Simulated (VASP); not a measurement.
# How long does HSE06 take for AmSe?

The system is a crystal of composition AmSe. A run at the HSE06 level (2 atoms, 6×6×6 k mesh) finished in 39 min in VASP, with 4 MPI ranks on an Intel Xeon Platinum 8559C (Emerald Rapids).

Cell: 2 atoms, space group Pm-3m, edges of 3.765 Å, angles of 90°, 26.69 Å³ per atom. Single points with fields on a grid, run with VASP 6.6.1.
- PBE+U (plane waves to 500 eV with PAW (Am, Se); 8×8×8 mesh; U = 4 eV on Am; no spin polarisation): 32 s with 1 MPI rank on an Intel Xeon Platinum 8488C (Sapphire Rapids); no gap, pressure −6.3 GPa
- HSE06 (plane waves to 450 eV with PAW (Am, Se); 6×6×6 mesh; spin-polarised; also populations): 39 min with 4 MPI ranks on an Intel Xeon Platinum 8559C (Emerald Rapids); no gap, pressure −2.9 GPa, net moment 7.00 μB

No ratio is drawn from the two times, since the runs differ in hardware and settings. The time of HSE06 includes a first step with PBE, which took 21 s.

Each step of the HSE06 run was launched with `mpirun -np 4 vasp_std > vasp.out`.

Each time is the wall time of a single run on a host shared with other jobs, which makes it rough. Some runs may not have reached the lowest state. The results hold for the settings shown, and need not be converged.
